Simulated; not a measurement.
# The cost of calculations on B2H2O

B2H2O has 5 atoms, and is taken here as neutral and with spin multiplicity 1. A run at the CCSD(T)/def2-TZVPP level (121 basis functions) took 5.5 s, on 2 threads of an Arm Neoverse V2. Every run below took under ten seconds.

Neighbour distances: B–O 1.32 Å, B–B 1.51 Å, O–H 0.96 Å, B–H 1.17 Å. Single points, computed with an electronic-structure code. Settings: def2-TZVPP (121 functions). Each run used 2 threads of an Arm Neoverse V2.

| Method | Energy (hartree) | Correlation energy (hartree) | HOMO–LUMO gap (eV) | Wall time | Notes |
| --- | --- | --- | --- | --- | --- |
| PBE-D4 | −125.91005 | – | – | 1.1 s |  |
| r²SCAN-D4 | −125.99771 | – | – | 1.9 s |  |
| B3LYP-D4 | −126.09123 | – | – | 1.3 s |  |
| PBE0-D4 | −125.91901 | – | 2.00 | 1.2 s |  |
| ωB97M-V | −126.02854 | – | – | 7.0 s |  |
| CCSD(T) | −125.80575 | −0.45188 | – | 5.5 s | 3 frozen orbitals |

At the same numerical settings on the same kind of machine, r²SCAN-D4 took about 1.8 times as long as PBE-D4, ωB97M-V about 6.4 times and CCSD(T) about 5.0 times.

The CCSD(T) run was launched with `dft run in.yaml --threads 2 --pin off --events-out ev --progress --plain --max-ram 4352MiB`.

Each time is the wall time of a single run on a shared host, where other jobs can slow it. The program was a development build of December 2026, and later builds may differ in speed. Unless noted, its times include a search for a lower state from other starts. The results hold for the settings shown, and need not be converged.
